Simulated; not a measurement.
W30Mo at 2 levels of theory: results, times and hardware

The system is a supercell of composition W30Mo. A run at the r²SCAN level (31 atoms, 2×2×2 k mesh) took 19 s, on 8 threads of an Intel Xeon Platinum 8259CL (Cascade Lake).

Cell: 31 atoms, edges of 9.006 Å, angles of 60°, 16.66 Å³ per atom. Single points with forces, computed with an electronic-structure code. Settings: no spin polarisation. Each run used 8 threads of an Intel Xeon Platinum 8259CL (Cascade Lake).

Method  Basis                         k mesh  Gap (eV)  Largest force (eV/Å)  Wall time
PBE     PAW (an earlier set), 420 eV  4×4×4   none      0.209                 66 s
r²SCAN  PAW (an earlier set), 500 eV  2×2×2   none      0.108                 19 s

No cost ratio is given, since the runs differ in settings.

The r²SCAN run was launched with:
    dft run input.yaml --threads 8 --pin off --max-ram 18841MiB --backend cpu --events-out ev --progress --plain --runs-dir out

Times are wall-clock times, each measured once on a shared host, where other jobs can slow it. The times of the program are those of a development build of December 2026. Results belong to these settings; their convergence is not shown here.
